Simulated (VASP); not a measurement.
# Al8N7: results and run times by method

The system is a supercell of composition Al8N7 with a charge of +2 per cell. A run at the r²SCAN level (15 atoms, 2×2×2 k mesh) needed 2.2 min in VASP, with 1 MPI rank on an AMD EPYC (Zen 5). Every run below took under ten minutes.

Starting cell: 15 atoms, edges of 6.227 Å, angles of 60°, 11.38 Å³ per atom. Relaxation of the atoms, computed with VASP 6.6.1. Further output: populations. Settings: plane waves to 520 eV with PAW (Al, N); a 4×4×4 k mesh; spin-polarised. PBE took 7.0 min with 4 MPI ranks on an AMD EPYC 7R43 (Zen 3). Result: no gap, net moment 0.03 μB.

Another structure of this composition: 15 atoms, edges of 6.177 Å, angles of 60°, 11.11 Å³ per atom. Single point with forces and stress, run with VASP 6.6.1. Settings: plane waves to 580 eV with PAW (Al, N); a 2×2×2 k mesh; no spin polarisation. r²SCAN took 2.2 min with 1 MPI rank on an AMD EPYC (Zen 5). Result: no gap, largest force 0.034 eV/Å.

The time of r²SCAN includes a first step with PBE, which took 30 s.

Each step of the r²SCAN run was launched with `mpirun -np 1 vasp_std > vasp.out`.

Each time is the wall time of a single run on a shared host, where other jobs can slow it. The 2×2×2 mesh is coarse, and a denser one would cost more. The results hold for the settings shown, and need not be converged.
